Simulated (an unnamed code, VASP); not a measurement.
# The cost of calculations on BeGa

The system is a crystal of composition BeGa. A run at the HSE06 level (2 atoms, 4×4×4 k mesh) needed 95 s in VASP, with 1 MPI rank on an Intel Xeon Platinum 8488C (Sapphire Rapids).

Cell: 2 atoms, space group Pm-3m, edges of 2.859 Å, angles of 90°, 11.68 Å³ per atom. Single points with fields on a grid, computed with VASP 6.6.1. Settings: no spin polarisation. Each run used 1 MPI rank on an Intel Xeon Platinum 8488C (Sapphire Rapids).

| Method | Basis | k mesh | Gap (eV) | Pressure (GPa) | Wall time |
| --- | --- | --- | --- | --- | --- |
| PBE | PAW (Be, Ga_d), 600 eV | 6×6×6 | none | 11.8 | 7.6 s |
| HSE06 | PAW (Be, Ga_d), 520 eV | 4×4×4 | none | 8.6 | 95 s |

No cost ratio is given, since the runs differ in settings. The time of HSE06 includes a first step with PBE, which took 4.1 s.

Another cell: 2 atoms, space group Pm-3m, edges of 2.821 Å, angles of 90°, 11.23 Å³ per atom. Single point with forces, stress and fields on a grid, computed with the unnamed code. Settings: plane waves to 500 eV with PAW; a 6×6×6 k mesh; no spin polarisation; r²SCAN. Result: no gap, pressure 14.3 GPa.

Each step of the HSE06 run was launched with `mpirun -np 1 vasp_std > vasp.out`.

Each time is the wall time of a single run on a host shared with other jobs, which makes it rough. The unnamed code was a development build of December 2026. The 4×4×4 mesh is coarse, and a denser one would cost more. Results belong to these settings; their convergence is not shown here.
